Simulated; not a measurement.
Timings for Hf32GeO63: r²SCAN and HSE06

The system is a supercell of composition Hf32GeO63 with a charge of −2 per cell. A run at the HSE06 level (96 atoms, 1×1×1 shifted k mesh) finished in 54 s, on one NVIDIA GB200 GPU and 8 threads of an Arm Neoverse V2. Every run below took under a minute.

Cell: 96 atoms, edges of 10.192, 10.353 and 10.541 Å, angles of 90°, 99.6° and 90°, 11.42 Å³ per atom. Single points with forces, populations and analysis of states, computed with an electronic-structure code. Settings: a 1×1×1 shifted k mesh; no spin polarisation; symmetry off. Hardware for each run: one NVIDIA GB200 GPU and 8 threads of an Arm Neoverse V2.

Method  Basis        Gap (eV)  Largest force (eV/Å)  Wall time
r²SCAN  PAW, 500 eV  1.70      0.291                 5.2 s
HSE06   PAW, 420 eV  2.32      0.228                 54 s

No cost ratio is given, since the runs differ in settings.

The HSE06 run was launched with:
    dft run in.yaml --threads 8 --pin off --max-ram 118750MiB --runs-dir r --events-out ev --progress --plain --backend cuda --devices 0, --max-vram 170GiB

Times are wall-clock times, each measured once on a shared host, where other jobs can slow it. Other jobs may have used the GPU too. The program was a development build of December 2026, and later builds may differ in speed. Gaps lie between the cell's highest filled and lowest empty level on the k mesh. The results hold for the settings shown, and need not be converged.
